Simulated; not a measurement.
# The cost of calculations on Cu2Cl4

Cu2Cl4 has 6 atoms, and is taken here as neutral and with spin multiplicity 3, which need not be its ground state. A run at the CCSD(T)/def2-SVP level (134 basis functions) took 77 s, on 4 threads of an Arm Neoverse V2, building on an earlier run.

Neighbour distances: Cu–Cu 3.16 Å, Cu–Cl 2.12 to 2.28 Å. Single points, run with an electronic-structure code. Settings: unrestricted; no search from other starts; started from an earlier run. Hardware for each run: 4 threads of an Arm Neoverse V2.

| Method | Basis | Energy (hartree) | Correlation energy (hartree) | Wall time | Notes |
| --- | --- | --- | --- | --- | --- |
| PBE-D4 | def2-TZVP (238 functions) | −5120.86275 | – | 8.5 s |  |
| r²SCAN-D4 | def2-TZVP (238 functions) | −5121.95794 | – | 23 s |  |
| CAM-B3LYP-D4 | def2-TZVP (238 functions) | −5122.34343 | – | 29 s |  |
| PBE0-D4 | def2-TZVP (238 functions) | −5120.99133 | – | 22 s |  |
| ωB97M-V | def2-TZVP (238 functions) | −5121.80170 | – | 70 s |  |
| MP2 | def2-TZVP (238 functions) | −5117.60729 | −1.41594 | 19 s | 38 frozen orbitals |
| CCSD(T) | def2-SVP (134 functions) | −5116.15999 | −1.06134 | 77 s | 38 frozen orbitals |

No ratio to PBE-D4/def2-TZVP is drawn for the higher levels, because of different settings or a start from an earlier run.

The CCSD(T)/def2-SVP run was launched with `dft run in.yaml --threads 4 --pin off --events-out ev --progress --plain --max-ram 4787MiB`.

Each time is the wall time of a single run on a host shared with other jobs, which makes it rough. The program was a development build of December 2026, and later builds may differ in speed. The results hold for the settings shown, and need not be converged.
